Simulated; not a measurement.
# C3H5I: results and run times by method

C3H5I (SMILES C=CCI) has 9 atoms, and is taken here as neutral and with spin multiplicity 1. A run at the CCSD(T)/def2-TZVPP level (213 basis functions) took 80 s, on 4 threads of an Arm Neoverse V2. Every run below took under five minutes.

Neighbour distances: C–I 2.14 Å, C–C 1.32 to 1.49 Å, C–H 1.08 to 1.09 Å. Single points, computed with an electronic-structure code. Settings: core potential. Each run used 4 threads of an Arm Neoverse V2.

| Method | Basis | Energy (hartree) | Correlation energy (hartree) | HOMO–LUMO gap (eV) | Dipole (D) | Wall time | Notes |
| --- | --- | --- | --- | --- | --- | --- | --- |
| LDA | def2-TZVPP (213 functions) | −413.52577 | – | 4.46 | – | 0.85 s |  |
| BLYP-D4 | def2-TZVPP (213 functions) | −414.95340 | – | 4.43 | – | 1.2 s |  |
| B97M-V | def2-TZVPP (213 functions) | −415.04146 | – | 5.07 | – | 6.5 s |  |
| r²SCAN-D4 | def2-TZVPP (213 functions) | −415.09560 | – | 5.00 | 1.83 | 3.3 s | also forces |
| HF | def2-TZVPP (213 functions) | −413.19221 | – | – | 1.99 | 2.1 s | no search from other starts; also forces |
| CAM-B3LYP-D4 | def2-TZVPP (213 functions) | −414.99207 | – | 8.90 | – | 2.1 s |  |
| HSE06-D4 | def2-TZVPP (213 functions) | −414.91603 | – | 5.80 | – | 2.0 s |  |
| PBE0-D4 | def2-TZVPP (213 functions) | −414.92522 | – | 6.58 | – | 1.8 s |  |
| B2PLYP | def2-TZVPP (213 functions) | −414.77548 | – | – | – | 3.6 s | 7 frozen orbitals |
| MP2 | def2-QZVPP (403 functions) | −414.40007 | −1.20128 | – | – | 11 s | 7 frozen orbitals |
| RPA@PBE | def2-TZVPP (213 functions) | −414.60203 | −1.44844 | – | – | 4.4 s | 7 frozen orbitals |
| CCSD(T) | def2-TZVPP (213 functions) | −414.22324 | −1.03102 | – | – | 80 s | 7 frozen orbitals |

On like hardware and at like settings, B2PLYP/def2-TZVPP took about 2.8 times as long as BLYP-D4/def2-TZVPP, RPA@PBE/def2-TZVPP about 3.5 times and CCSD(T)/def2-TZVPP about 64 times. No ratio to BLYP-D4/def2-TZVPP is drawn for r²SCAN-D4/def2-TZVPP or MP2/def2-QZVPP, since the runs differ in settings.

Neighbour distances at the start: C–I 2.16 Å, C–C 1.32 to 1.49 Å, C–H 1.08 to 1.09 Å. Geometry optimisation, run with an electronic-structure code. Settings: def2-TZVP (173 functions); core potential. PBE0-D4 took 18 s on one NVIDIA H100 GPU and 2 threads of an AMD EPYC 7R13 (Zen 3). Result: energy −414.92342 hartree, dipole 1.79 D.

The CCSD(T)/def2-TZVPP run was launched with `dft run in.yaml --threads 4 --pin off --events-out ev --progress --plain --max-ram 10444MiB`.

Each time is the wall time of a single run on a host shared with other jobs, which makes it rough. Other jobs may have used the GPU too. The times of the program are those of a development build of December 2026. Unless noted, its times include a search for a lower state from other starts. The results hold for the settings shown, and need not be converged.
